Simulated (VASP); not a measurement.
# How long does r²SCAN take for Tc3Pd?

The system is a crystal of composition Tc3Pd. A relaxation of cell and atoms at the r²SCAN level (4 atoms, 5×5×5 k mesh) took 2.7 min in VASP, with 1 MPI rank on an AMD EPYC (Zen 5).

Starting cell: 4 atoms, space group Pm-3m, edges of 3.860 Å, angles of 90°, 14.38 Å³ per atom. Relaxation of cell and atoms, computed with VASP 6.6.1. Settings: plane waves to 550 eV with PAW (Pd, Tc_pv); a 5×5×5 k mesh; no spin polarisation. r²SCAN took 2.7 min with 1 MPI rank on an AMD EPYC (Zen 5). Result: relaxed volume 14.27 Å³/atom, no gap.

The time of r²SCAN includes a first relaxation with PBE, which took 29 s.

Another cell: 4 atoms, space group Pm-3m, edges of 3.805 Å, angles of 90°, 13.78 Å³ per atom. Single point, run with VASP 6.6.1. Settings: plane waves to 500 eV with PAW (Pd, Tc_pv); a 5×5×5 k mesh; no spin polarisation. LDA took 14 s with 1 MPI rank on an Intel Xeon Platinum 8481C (Sapphire Rapids). Result: no gap, pressure 0.0 GPa.

Each step of the r²SCAN run was launched with `mpirun -np 1 vasp_std > vasp.out`.

Each time is the wall time of a single run on a shared host, where other jobs can slow it. The results hold for the settings shown, and need not be converged.
